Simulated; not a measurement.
# What BHLYP and RPA@PBE cost for C3H9NO

C3H9NO (SMILES CC(C)(N)O) has 14 atoms, and is taken here as neutral and with spin multiplicity 3, which need not be its ground state. A run at the RPA@PBE/def2-TZVPD level (269 basis functions) finished in 44 s, on 4 threads of an Arm Neoverse V1. Every run below took under a minute.

Neighbour distances include: C–O 1.42 Å, C–N 1.45 Å, C–C 1.52 to 1.53 Å, O–H 0.96 Å. Single point, computed with an electronic-structure code. Settings: def2-TZVPD (269 functions); unrestricted. RPA@PBE (5 frozen orbitals) took 44 s on 4 threads of an Arm Neoverse V1. Result: energy −249.55275 hartree, correlation energy −1.61246 hartree.

Another geometry was used too. Neighbour distances include: C–O 1.31 Å, C–N 1.33 Å, C–C 1.40 to 1.41 Å, O–H 0.88 Å. The geometry need not be a minimum. Single point with forces, computed with an electronic-structure code. Settings: def2-TZVPD (269 functions); unrestricted. BHLYP took 16 s on 4 threads of an Arm Neoverse V1. Result: energy −249.34632 hartree, dipole 3.03 D.

The RPA@PBE run was launched with `dft run in.yaml --threads 4 --pin off --events-out ev --progress --plain --max-ram 10444MiB`.

Times are wall-clock times, each measured once on a shared host, where other jobs can slow it. The times of the program are those of a development build of December 2026. Unless noted, its times include a search for a lower state from other starts. The results hold for the settings shown, and need not be converged.
